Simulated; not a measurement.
# Timings for C2H6Cl2NSc: RPBE and HSE06

C2H6Cl2NSc has 12 atoms, and is taken here as neutral and with spin multiplicity 3, which need not be its ground state. A run at the HSE06-D4/6-31G level (92 basis functions) took 16 s, on 4 threads of an Intel Xeon at 2.7 GHz. Every run below took under five minutes.

Neighbour distances include: Sc–Cl 2.31 Å, Sc–N 1.94 Å, Sc–C 2.99 Å, C–N 1.45 Å. Single points, computed with an electronic-structure code. Hardware for each run: 4 threads of an Intel Xeon at 2.7 GHz.
- RPBE (aug-pcseg-2, 457 functions; unrestricted): 3.5 min; energy −1815.74375 hartree
- HSE06-D4 (6-31G, 92 functions; restricted open-shell): 16 s; energy −1814.95944 hartree

No cost ratio is given, since the runs differ in settings.

The HSE06-D4/6-31G run was launched with `dft run in.yaml --threads 4 --pin off --events-out ev --progress --plain --max-ram 11315MiB`.

Each time is the wall time of a single run on a host shared with other jobs, which makes it rough. The times of the program are those of a development build of December 2026. Unless noted, its times include a search for a lower state from other starts. Results belong to these settings; their convergence is not shown here.
